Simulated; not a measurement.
# C8H5NO: results and run times by method

C8H5NO (SMILES C#Cc1cncc(C=O)c1) has 15 atoms, and is taken here as neutral and with spin multiplicity 1. A run at the CCSD(T)/def2-SVP level (165 basis functions) needed 2.4 min, on 2 threads of an Intel Xeon at 2.7 GHz. Every run below took under five minutes.

Neighbour distances: C–O 1.21 Å, C–N 1.33 Å, C–C 1.21 to 1.49 Å, C–H 1.07 to 1.12 Å. Single points, computed with an electronic-structure code. Each run used 2 threads of an Intel Xeon at 2.7 GHz.
- MP2 (def2-TZVPP, 380 functions; 10 frozen orbitals): 31 s; energy −436.89638 hartree, correlation energy −1.64379 hartree
- CCSD(T) (def2-SVP, 165 functions; 10 frozen orbitals): 2.4 min; energy −436.21503 hartree, correlation energy −1.45187 hartree

No cost ratio is given, since the runs differ in settings.

Another geometry was used too. Neighbour distances: C–O 1.20 Å, C–N 1.32 Å, C–C 1.20 to 1.47 Å, C–H 1.05 to 1.11 Å. Single point, computed with an electronic-structure code. Settings: def2-SVP (165 functions); no search from other starts. r²SCAN-D4 took 3.9 s on 2 threads of an Intel Xeon at 2.7 GHz. Result: energy −437.18155 hartree, HOMO–LUMO gap 3.15 eV.

The CCSD(T)/def2-SVP run was launched with `dft run input.yaml --threads 2 --pin off --max-ram 5220MiB --events-out events.jsonl --progress --plain --runs-dir runs`.

Times are wall-clock times, each measured once on a host shared with other jobs, which makes it rough. The program was a development build of December 2026, and later builds may differ in speed. Unless noted, its times include a search for a lower state from other starts. Results belong to these settings; their convergence is not shown here.
